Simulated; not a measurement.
# What r²SCAN and CCSD(T) cost for C4H4F2O2

C4H4F2O2 (SMILES O=C1OC(CF)C1F) has 12 atoms, and is taken here as neutral and with spin multiplicity 1. A run at the CCSD(T)/def2-SVP level (132 basis functions) finished in 29 s, on 4 threads of an Arm Neoverse V1. Every run below took under a minute.

Neighbour distances: C–F 1.36 to 1.38 Å, C–O 1.19 to 1.46 Å, C–C 1.51 to 1.54 Å, C–H 1.10 Å. Single points, computed with an electronic-structure code. Hardware for each run: 4 threads of an Arm Neoverse V1.

| Method | Basis | Energy (hartree) | Correlation energy (hartree) | Wall time | Notes |
| --- | --- | --- | --- | --- | --- |
| MP2 | def2-TZVPP (304 functions) | −504.17394 | −1.59322 | 6.6 s | 8 frozen orbitals |
| CCSD(T) | def2-SVP (132 functions) | −503.29840 | −1.32661 | 29 s | 8 frozen orbitals |

No cost ratio is given, since the runs differ in settings.

Another geometry was used too. Neighbour distances: C–F 1.36 to 1.37 Å, C–O 1.18 to 1.44 Å, C–C 1.52 to 1.54 Å, C–H 1.09 to 1.10 Å. Single point, computed with an electronic-structure code. Settings: def2-SVP (132 functions); no search from other starts. r²SCAN-D4 took 1.7 s on 4 threads of an Arm Neoverse V1. Result: energy −504.29964 hartree.

The CCSD(T)/def2-SVP run was launched with `dft run input.yaml --threads 4 --pin off --max-ram 7830MiB --events-out events.jsonl --progress --plain --runs-dir runs`.

Times are wall-clock times, each measured once on a shared host, where other jobs can slow it. The program was a development build of December 2026, and later builds may differ in speed. Unless noted, its times include a search for a lower state from other starts. The results hold for the settings shown, and need not be converged.
